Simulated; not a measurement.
Y4: results and run times by method

Y4 has 4 atoms, and is taken here as neutral and with spin multiplicity 5, which need not be its ground state. A run at the RPA@PBE/def2-TZVP level (160 basis functions) needed 9.5 s, on 4 threads of an Intel Xeon Platinum 8488C (Sapphire Rapids), building on an earlier run.

Neighbour distances: Y–Y 3.30 Å. Single points, computed with an electronic-structure code. Settings: def2-TZVP (160 functions); unrestricted; no search from other starts; core potential; started from an earlier run. Hardware for each run: 4 threads of an Intel Xeon Platinum 8488C (Sapphire Rapids).

Method        Energy (hartree)  Correlation energy (hartree)  Wall time  Notes
BLYP-D4       −152.98100        –                             11 s
PBE-D4        −153.14585        –                             11 s
B97M-V        −153.15691        –                             53 s
r²SCAN-D4     −153.15421        –                             23 s
HF            −151.38438        –                             5.5 s
B3LYP-D4      −153.13970        –                             15 s
CAM-B3LYP-D4  −152.88831        –                             21 s
PBE0-D4       −153.05564        –                             16 s
RPA@PBE       −152.74941        −1.52428                      9.5 s      no frozen orbitals

No ratio to PBE-D4 is drawn for the higher levels, because of a start from an earlier run. ⟨S²⟩ of the unrestricted determinant reaches 8.45, against 6.00 for a pure spin state.

The RPA@PBE run was launched with:
    dft run in.yaml --threads 4 --pin off --events-out ev --progress --plain --max-ram 3916MiB

Each time is the wall time of a single run on a host shared with other jobs, which makes it rough. The program was a development build of December 2026, and later builds may differ in speed. The results hold for the settings shown, and need not be converged.
